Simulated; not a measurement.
# What PBE and CCSD(T) cost for CoSi2

CoSi2 has 3 atoms, and is taken here with a charge of −1 and with spin multiplicity 1. A run at the CCSD(T)/def2-TZVPPD level (163 basis functions) finished in 78 s, on 4 threads of an Intel Xeon Platinum 8375C (Ice Lake), building on an earlier run. Every run below took under five minutes.

Neighbour distances: Co–Si 2.06 Å, Si–Si 2.19 Å. Single points, run with an electronic-structure code. Settings: no search from other starts; started from an earlier run. Each run used 4 threads of an Intel Xeon Platinum 8375C (Ice Lake).
- BLYP-D4 (def2-TZVPD, 134 functions): 3.0 s; energy −1961.80733 hartree
- PBE-D4 (def2-TZVPD, 134 functions; also forces): 3.1 s; energy −1961.19019 hartree
- r²SCAN-D4 (def2-TZVPD, 134 functions): 8.5 s; energy −1961.60420 hartree
- HF (def2-TZVPD, 134 functions): 2.0 s; energy −1959.02052 hartree, HOMO–LUMO gap 4.75 eV
- PBE0-D4 (def2-TZVPD, 134 functions): 14 s; energy −1961.17269 hartree, HOMO–LUMO gap 1.64 eV
- CCSD(T) (def2-TZVPPD, 163 functions; 15 frozen orbitals): 78 s; energy −1960.00889 hartree, correlation energy −0.98620 hartree

No ratio to PBE-D4/def2-TZVPD is drawn for r²SCAN-D4/def2-TZVPD, PBE0-D4/def2-TZVPD or CCSD(T)/def2-TZVPPD, since the runs differ in settings. The highest filled level lies above zero in at least one run, where the extra charge is then held only by the finite basis.

The CCSD(T)/def2-TZVPPD run was launched with `dft run in.yaml --threads 4 --pin off --events-out ev --progress --plain --max-ram 3916MiB`.

Times are wall-clock times, each measured once on a shared host, where other jobs can slow it. The program was a development build of December 2026, and later builds may differ in speed. The results hold for the settings shown, and need not be converged.
